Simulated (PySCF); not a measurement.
# Timings for C4H7AlCl: CAM-B3LYP and PBE0

C4H7AlCl (SMILES CC#[C][AlH2-][CH2]Cl) has 13 atoms, and is taken here with a charge of −1 and with spin multiplicity 1. An NMR calculation at the PBE0/pcSseg-1 level (151 basis functions) finished in 39 s in PySCF, on 1 thread of an Intel Xeon at 2.5 GHz. Every run below took under five minutes.

Neighbour distances include: C–Cl 1.83 Å, Al–C 1.99 to 2.03 Å, C–C 1.23 to 1.46 Å, Al–H 1.63 to 1.64 Å. TDDFT calculation with polarisability, computed with PySCF 2.14.0 (with in-house routines). Settings: def2-SVPD (187 functions); density fitting; continuum solvent, benzene. CAM-B3LYP (6 singlets) took 62 s on 1 thread of an Intel Xeon at 2.5 GHz. Result: lowest singlet excitation 5.82 eV, HOMO–LUMO gap 8.67 eV.

The geometry is the same as above. NMR calculation, run with PySCF 2.14.0 (with in-house routines). Settings: pcSseg-1 (151 functions); density fitting; continuum solvent, chloroform. PBE0 took 39 s on 1 thread of an Intel Xeon at 2.5 GHz. Result: mean C shielding 121.1 ppm, mean H shielding 28.82 ppm, HOMO–LUMO gap 7.28 eV.

Times are wall-clock times, each measured once on a shared host, where other jobs can slow it. The results hold for the settings shown, and need not be converged.
